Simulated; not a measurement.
# What PBE and HSE06 cost for Sn15Se17

The system is a supercell of composition Sn15Se17 with a charge of +2 per cell. A run at the HSE06 level (32 atoms, 1×1×1 shifted k mesh) needed 16 s, on one NVIDIA H100 GPU and 2 threads of an AMD EPYC 7R13 (Zen 3), building on an earlier run.

Cell: 32 atoms, edges of 11.812, 8.416 and 9.117 Å, angles of 90°, 28.32 Å³ per atom. Single points with forces, run with an electronic-structure code. Settings: a 1×1×1 shifted k mesh; no spin polarisation. Each run used one NVIDIA H100 GPU and 2 threads of an AMD EPYC 7R13 (Zen 3).

| Method | Basis | Gap (eV) | Largest force (eV/Å) | Wall time | Notes |
| --- | --- | --- | --- | --- | --- |
| PBE | PAW (an earlier set), 550 eV | 0.73 | 0.025 | 4.1 s |  |
| r²SCAN | PAW (an earlier set), 500 eV | 0.80 | 0.281 | 3.6 s |  |
| HSE06 | PAW (an earlier set), 420 eV | – | 0.477 | 16 s | started from an earlier run; also populations and analysis of states |

No ratio to PBE is drawn for r²SCAN or HSE06, since the runs differ in settings. At one k point in this cell, the results of HSE06 may be off.

Each time is the wall time of a single run on a shared host, where other jobs can slow it. Other jobs may have used the GPU too. The times of the program are those of a development build of December 2026. Gaps lie between the cell's highest filled and lowest empty level on the k mesh. The 1×1×1 mesh is coarse, and a denser one would cost more. The results hold for the settings shown, and need not be converged.
